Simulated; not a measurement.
# Sn2Cl4 at 9 levels of theory: results, times and hardware

Sn2Cl4 has 6 atoms, and is taken here as neutral and with spin multiplicity 1. A run at the CCSD(T)/def2-SVP level (124 basis functions) finished in 14 s, on 4 threads of an Arm Neoverse V2, building on an earlier run.

Neighbour distances: Sn–Cl 2.42 to 2.71 Å. Single points, computed with an electronic-structure code. Settings: no search from other starts; core potential; started from an earlier run. Each run used 4 threads of an Arm Neoverse V2.

| Method | Basis | Energy (hartree) | Correlation energy (hartree) | HOMO–LUMO gap (eV) | Dipole (D) | Wall time | Notes |
| --- | --- | --- | --- | --- | --- | --- | --- |
| PBE-D4 | def2-TZVP (248 functions) | −2268.99782 | – | 3.69 | – | 2.5 s |  |
| revPBE-D4 | def2-TZVP (248 functions) | −2269.51417 | – | 3.74 | – | 3.1 s |  |
| r²SCAN-D4 | def2-TZVP (248 functions) | −2269.77666 | – | 4.12 | – | 7.0 s |  |
| PBE0-D4 | def2-TZVP (248 functions) | −2269.14699 | – | 5.42 | 2.64 | 9.0 s | also forces |
| ωB97M-V | def2-TZVP (248 functions) | −2269.55144 | – | 9.10 | – | 16 s |  |
| ωB97X-V | def2-TZVP (248 functions) | −2269.40792 | – | 9.37 | – | 13 s |  |
| MP2 | def2-TZVP (248 functions) | −2266.37259 | −1.36093 | – | – | 6.5 s | 28 frozen orbitals |
| RPA@PBE | def2-TZVP (248 functions) | −2266.97002 | −2.04957 | – | – | 8.0 s | 28 frozen orbitals |
| CCSD(T) | def2-SVP (124 functions) | −2265.15728 | −0.78436 | – | – | 14 s | 28 frozen orbitals |

No ratio to PBE-D4/def2-TZVP is drawn for the higher levels, because of different settings or a start from an earlier run.

The CCSD(T)/def2-SVP run was launched with `dft run in.yaml --threads 4 --pin off --events-out ev --progress --plain --max-ram 4787MiB`.

Times are wall-clock times, each measured once on a host shared with other jobs, which makes it rough. The program was a development build of December 2026, and later builds may differ in speed. Results belong to these settings; their convergence is not shown here.
